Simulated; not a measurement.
# Timings for YbSn3: PBE, r²SCAN and more

The system is a crystal of composition YbSn3. A relaxation of cell and atoms at the r²SCAN level (4 atoms, 8×8×8 k mesh) needed 15 s, on 8 threads of an Arm Neoverse V1.

Starting cell: 4 atoms, space group Pm-3m, edges of 4.699 Å, angles of 90°, 25.93 Å³ per atom. Relaxations of cell and atoms, run with an electronic-structure code. Settings: an 8×8×8 k mesh; no spin polarisation.

| Method | Basis | Relaxed volume (Å³/atom) | Gap (eV) | Wall time | Hardware | Notes |
| --- | --- | --- | --- | --- | --- | --- |
| PBE | PAW, 420 eV | 26.40 | none | 5.3 s | 8 threads, Arm Neoverse V2 | also fields on a grid |
| PBEsol | PAW, 420 eV | 24.87 | none | 6.3 s | 8 threads, Arm Neoverse V2 | also fields on a grid |
| r²SCAN | PAW, 500 eV | 25.69 | none | 15 s | 8 threads, Arm Neoverse V1 |  |

No ratio to PBE is drawn for r²SCAN, since the runs differ in hardware and settings.

The r²SCAN run was launched with `dft run input.yaml --threads 8 --pin off --max-ram 14336MiB --backend cpu --events-out ev --progress --plain --runs-dir out`.

Each time is the wall time of a single run on a shared host, where other jobs can slow it. The program was a development build of December 2026, and later builds may differ in speed. Results belong to these settings; their convergence is not shown here.
